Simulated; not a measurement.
# C6H9Br3MnN3: results and run times by method

C6H9Br3MnN3 has 22 atoms, and is taken here with a charge of −1 and with spin multiplicity 4, which need not be its ground state. A run at the RPA@PBE/def2-TZVP level (522 basis functions) finished in 18 s, on one NVIDIA H100 GPU and 2 threads of an AMD EPYC 7R13 (Zen 3), building on an earlier run.

Neighbour distances include: Mn–Br 2.42 to 2.45 Å, Mn–N 1.95 Å, Mn–C 1.96 Å, C–N 1.17 to 1.23 Å. No bond of normal length joins C2H3Br3MnN, C2H3N and C2H3N, which come within 2.80 Å. Single points, run with an electronic-structure code. Settings: unrestricted; no search from other starts. Hardware for each run: one NVIDIA H100 GPU and 2 threads of an AMD EPYC 7R13 (Zen 3).

| Method | Basis | Energy (hartree) | Correlation energy (hartree) | Wall time | Notes |
| --- | --- | --- | --- | --- | --- |
| LDA | def2-TZVP (522 functions) | −9255.65937 | – | 13 s | density fitting; started from an earlier run |
| PBE-D4 | def2-TZVP (522 functions) | −9270.32069 | – | 8.0 s | density fitting; started from an earlier run |
| r²SCAN-D4 | def2-TZVP (522 functions) | −9271.89845 | – | 8.0 s | density fitting; started from an earlier run |
| HF | 6-31G (207 functions) | −9261.61512 | – | 7.5 s |  |
| CAM-B3LYP-D4 | def2-TZVP (522 functions) | −9272.41262 | – | 17 s | density fitting; started from an earlier run |
| PBE0-D4 | def2-TZVP (522 functions) | −9270.59232 | – | 12 s | density fitting; started from an earlier run |
| ωB97X-V | def2-TZVP (522 functions) | −9271.18544 | – | 27 s | density fitting; started from an earlier run |
| MP2 | def2-TZVP (522 functions) | −9265.97862 | −2.81122 | 15 s | 41 frozen orbitals; started from an earlier run |
| RPA@PBE | def2-TZVP (522 functions) | −9267.32157 | −4.43037 | 18 s | 41 frozen orbitals; started from an earlier run |

No ratio to PBE-D4/def2-TZVP is drawn for the higher levels, because of different settings or a start from an earlier run. ⟨S²⟩ of the unrestricted determinant reaches 5.03, against 3.75 for a pure spin state.

The RPA@PBE/def2-TZVP run was launched with `dft run in.yaml --threads 2 --pin off --events-out ev --progress --plain --max-ram 32768MiB --backend cuda --devices 0, --max-vram 18GiB`.

Times are wall-clock times, each measured once on a host shared with other jobs, which makes it rough. Other jobs may have used the GPU too. The times of the program are those of a development build of December 2026. The results hold for the settings shown, and need not be converged.
